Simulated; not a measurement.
# TiBr3F at 2 levels of theory: results, times and hardware

TiBr3F has 5 atoms, and is taken here with a charge of −1 and with spin multiplicity 2. A run at the PBE0/def2-TZVPD level (259 basis functions) took 44 s, on 2 threads of an Arm Neoverse V2. Every run below took under a minute.

Neighbour distances: Ti–Br 2.31 Å, Ti–F 1.71 Å. Single point, computed with an electronic-structure code. Settings: def2-TZVPD (259 functions); unrestricted; no search from other starts. PBE0 took 44 s on 2 threads of an Arm Neoverse V2. Result: energy −8670.99698 hartree.

Another geometry was used too. Neighbour distances: Ti–Br 2.25 to 2.62 Å, Ti–F 1.81 Å. The geometry need not be a minimum. Single point, run with an electronic-structure code. Settings: def2-SVP (141 functions); unrestricted. HF took 29 s on 4 threads of an Intel Xeon Platinum 8488C (Sapphire Rapids). Result: energy −8664.33973 hartree.

The PBE0/def2-TZVPD run was launched with `dft run input.yaml --threads 2 --pin off --max-ram 6090MiB --events-out events.jsonl --progress --plain --runs-dir runs`.

Each time is the wall time of a single run on a shared host, where other jobs can slow it. The program was a development build of December 2026, and later builds may differ in speed. Unless noted, its times include a search for a lower state from other starts. Results belong to these settings; their convergence is not shown here.
